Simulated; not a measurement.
# How long does HSE06 take for Y32N32H?

The system is a supercell of composition Y32N32H with a charge of −1 per cell. A run at the HSE06 level (65 atoms, 1×1×1 shifted k mesh) took 15 s, on one NVIDIA GB200 GPU and 8 threads of an Arm Neoverse V2. Every run below took under a minute.

Cell: 65 atoms, edges of 9.713 Å, angles of 90°, 14.10 Å³ per atom. Single points with forces, populations and analysis of states, computed with an electronic-structure code. Settings: a 1×1×1 shifted k mesh; no spin polarisation; symmetry off. Each run used one NVIDIA GB200 GPU and 8 threads of an Arm Neoverse V2.

| Method | Basis | Gap (eV) | Largest force (eV/Å) | Wall time |
| --- | --- | --- | --- | --- |
| r²SCAN | PAW, 500 eV | 1.29 | 0.233 | 4.7 s |
| HSE06 | PAW, 420 eV | 1.80 | 0.281 | 15 s |

No ratio is drawn from the two times, since the runs differ in settings.

The HSE06 run was launched with `dft run in.yaml --threads 8 --pin off --max-ram 118750MiB --runs-dir r --events-out ev --progress --plain --backend cuda --devices 0, --max-vram 170GiB`.

Times are wall-clock times, each measured once on a host shared with other jobs, which makes it rough. Other jobs may have used the GPU too. The times of the program are those of a development build of December 2026. Gaps lie between the cell's highest filled and lowest empty level on the k mesh. Results belong to these settings; their convergence is not shown here.
